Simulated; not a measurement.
# C10H10Cl2Ti at 11 levels of theory: results, times and hardware

C10H10Cl2Ti (SMILES [Cl][Ti]12345678([Cl])([CH]9[CH]1[CH]2[CH]3[CH]94)[CH]1[CH]5[CH]6[CH]7[CH]18) has 23 atoms, and is taken here as neutral and with spin multiplicity 1. A run at the CCSD(T)/def2-TZVPP level (598 basis functions) needed 96 s, on one NVIDIA H100 GPU and 11 threads of an AMD EPYC 7R13 (Zen 3). Every run below took under five minutes.

Neighbour distances: Ti–Cl 2.32 Å, Ti–C 2.36 to 2.40 Å, C–C 1.40 to 1.42 Å, C–H 1.08 Å. Single points, computed with an electronic-structure code. Each run used one NVIDIA H100 GPU and 11 threads of an AMD EPYC 7R13 (Zen 3).

| Method | Basis | Energy (hartree) | Correlation energy (hartree) | HOMO–LUMO gap (eV) | Dipole (D) | Wall time | Notes |
| --- | --- | --- | --- | --- | --- | --- | --- |
| LDA | def2-TZVPP (598 functions) | −2148.75989 | – | 2.18 | – | 2.4 s |  |
| BLYP-D4 | def2-TZVPP (598 functions) | −2157.18832 | – | 2.22 | – | 2.6 s |  |
| B97M-V | def2-TZVPP (598 functions) | −2156.88579 | – | 2.60 | – | 3.8 s |  |
| r²SCAN-D4 | def2-TZVPP (598 functions) | −2157.00353 | – | 2.52 | 4.75 | 3.4 s | also forces |
| HSE06-D4 | def2-TZVPP (598 functions) | −2156.30164 | – | 3.52 | – | 3.4 s |  |
| PBE0-D4 | def2-TZVPP (598 functions) | −2156.34941 | – | 4.28 | – | 2.8 s |  |
| r²SCANh-D4 | def2-TZVPP (598 functions) | −2156.96689 | – | 3.30 | – | 3.0 s |  |
| PBE-QIDH | def2-TZVPP (598 functions) | −2156.00512 | – | – | – | 4.3 s | 25 frozen orbitals |
| MP2 | def2-QZVPP (1103 functions) | −2154.92495 | −2.68948 | – | – | 8.5 s | 25 frozen orbitals |
| RPA@PBE | def2-TZVPP (598 functions) | −2155.88866 | −3.87614 | – | – | 4.7 s | 25 frozen orbitals |
| CCSD(T) | def2-TZVPP (598 functions) | −2154.84819 | −2.66792 | – | – | 96 s | 25 frozen orbitals |

No ratio to LDA/def2-TZVPP is drawn for the higher levels, because of different settings or a GPU on a shared host.

The CCSD(T)/def2-TZVPP run was launched with `dft run in.yaml --threads 11 --pin off --events-out ev --progress --plain --max-ram 110592MiB --backend cuda --devices 0, --max-vram 75GiB`.

Each time is the wall time of a single run on a host shared with other jobs, which makes it rough. The program was a development build of December 2026, and later builds may differ in speed. Unless noted, its times include a search for a lower state from other starts. Results belong to these settings; their convergence is not shown here.
